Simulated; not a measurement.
# How long does CCSD(T) take for C2H8S2Si?

C2H8S2Si (SMILES CS[SiH](C)S) has 13 atoms, and is taken here as neutral and with spin multiplicity 1. A run at the CCSD(T)/def2-TZVPP level (300 basis functions) took 4.7 min, on 4 threads of an Arm Neoverse V1. Every run below took under five minutes.

Neighbour distances include: Si–S 2.13 to 2.15 Å, C–S 1.82 Å, Si–C 1.86 Å, S–H 1.34 Å. Single points, run with an electronic-structure code. Each run used 4 threads of an Arm Neoverse V1.

| Method | Basis | Energy (hartree) | Correlation energy (hartree) | HOMO–LUMO gap (eV) | Dipole (D) | Wall time | Notes |
| --- | --- | --- | --- | --- | --- | --- | --- |
| BLYP-D4 | def2-TZVPP (300 functions) | −1167.00367 | – | 4.95 | – | 3.2 s |  |
| revPBE-D4 | def2-TZVPP (300 functions) | −1166.84718 | – | 5.02 | – | 3.0 s |  |
| B97M-V | def2-TZVPP (300 functions) | −1166.77299 | – | 5.58 | – | 13 s |  |
| r²SCAN-D4 | def2-TZVPP (300 functions) | −1166.91742 | – | 5.53 | 1.26 | 7.0 s | also forces |
| CAM-B3LYP-D4 | def2-TZVPP (300 functions) | −1167.02977 | – | 9.49 | – | 6.0 s |  |
| HSE06-D4 | def2-TZVPP (300 functions) | −1166.52901 | – | 6.33 | – | 5.5 s |  |
| PBE0-D4 | def2-TZVPP (300 functions) | −1166.55640 | – | 7.11 | – | 4.8 s |  |
| B2PLYP | def2-TZVPP (300 functions) | −1166.58729 | – | – | – | 8.5 s | 17 frozen orbitals |
| MP2 | def2-QZVPP (564 functions) | −1165.46378 | −0.90020 | – | – | 35 s | 17 frozen orbitals |
| RPA@PBE | def2-TZVPP (300 functions) | −1165.91128 | −1.44497 | – | – | 7.5 s | 17 frozen orbitals |
| CCSD(T) | def2-TZVPP (300 functions) | −1165.47290 | −0.94453 | – | – | 4.7 min | 17 frozen orbitals |

At the same numerical settings on the same kind of machine, B2PLYP/def2-TZVPP took about 2.7 times as long as BLYP-D4/def2-TZVPP, RPA@PBE/def2-TZVPP about 2.4 times and CCSD(T)/def2-TZVPP about 89 times. No ratio to BLYP-D4/def2-TZVPP is drawn for r²SCAN-D4/def2-TZVPP or MP2/def2-QZVPP, since the runs differ in settings.

Each time is the wall time of a single run on a host shared with other jobs, which makes it rough. The times of the program are those of a development build of December 2026. Unless noted, its times include a search for a lower state from other starts. The results hold for the settings shown, and need not be converged.
